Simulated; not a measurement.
# Timings for C3H4ClGeNO: r²SCAN, CCSD(T) and more

C3H4ClGeNO (SMILES Clc1co[c]([GeH3])n1) has 11 atoms, and is taken here as neutral and with spin multiplicity 1. A run at the CCSD(T)/def2-SVP level (140 basis functions) needed 89 s, on 2 threads of an Intel Xeon at 2.5 GHz (Skylake/Cascade Lake). Every run below took under five minutes.

Neighbour distances include: Ge–C 1.96 Å, C–Cl 1.72 Å, C–O 1.36 Å, C–N 1.30 to 1.37 Å. Single points, computed with an electronic-structure code. Each one ran with 2 threads of an Intel Xeon at 2.5 GHz (Skylake/Cascade Lake).
- MP2 (def2-TZVPP, 301 functions; 19 frozen orbitals): 46 s; energy −2781.51901 hartree, correlation energy −1.34385 hartree
- CCSD(T) (def2-SVP, 140 functions; 19 frozen orbitals): 89 s; energy −2780.63650 hartree, correlation energy −1.16872 hartree

No ratio is drawn from the two times, since the runs differ in settings.

Another geometry was used too. Neighbour distances include: Ge–C 1.93 Å, C–Cl 1.69 Å, C–O 1.34 to 1.35 Å, C–N 1.30 to 1.36 Å. Single point, computed with an electronic-structure code. Settings: def2-SVP (140 functions); no search from other starts. r²SCAN-D4 took 8.2 s on 2 threads of an Intel Xeon at 2.5 GHz (Skylake/Cascade Lake). Result: energy −2783.11465 hartree, HOMO–LUMO gap 4.79 eV.

The CCSD(T)/def2-SVP run was launched with `dft run input.yaml --threads 2 --pin off --max-ram 5220MiB --events-out events.jsonl --progress --plain --runs-dir runs`.

Each time is the wall time of a single run on a host shared with other jobs, which makes it rough. The times of the program are those of a development build of December 2026. Unless noted, its times include a search for a lower state from other starts. Results belong to these settings; their convergence is not shown here.
